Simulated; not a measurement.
# AgHF at 6 levels of theory: results, times and hardware

AgHF (SMILES F.[Ag+]) has 3 atoms, and is taken here with a charge of +1 and with spin multiplicity 1. A run at the CCSD(T)/def2-TZVPPD level (113 basis functions) needed 3.6 s, on 2 threads of an Arm Neoverse V2. Every run below took under ten seconds.

Neighbour distances: F–H 0.93 Å. No bond of normal length joins Ag and HF, which come within 4.67 Å. Single points, computed with an electronic-structure code. Settings: def2-TZVPPD (113 functions); core potential. Each run used 2 threads of an Arm Neoverse V2.
- PBE-D4: 0.70 s; energy −247.09326 hartree
- r²SCAN-D4: 1.1 s; energy −247.18305 hartree
- B3LYP-D4: 0.85 s; energy −247.23979 hartree
- PBE0-D4: 0.65 s; energy −247.08772 hartree, HOMO–LUMO gap 4.95 eV
- ωB97M-V: 2.7 s; energy −247.10106 hartree
- CCSD(T) (1 frozen orbital): 3.6 s; energy −246.84271 hartree, correlation energy −0.88650 hartree

At the same numerical settings on the same kind of machine, ωB97M-V took about 2.3 times as long as r²SCAN-D4, and CCSD(T) about 3.1 times. No ratio to r²SCAN-D4 is drawn for B3LYP-D4 or PBE0-D4, because of a very short run.

The CCSD(T) run was launched with `dft run in.yaml --threads 2 --pin off --events-out ev --progress --plain --max-ram 5222MiB`.

Times are wall-clock times, each measured once on a host shared with other jobs, which makes it rough. The times of the program are those of a development build of December 2026. Unless noted, its times include a search for a lower state from other starts. Results belong to these settings; their convergence is not shown here.
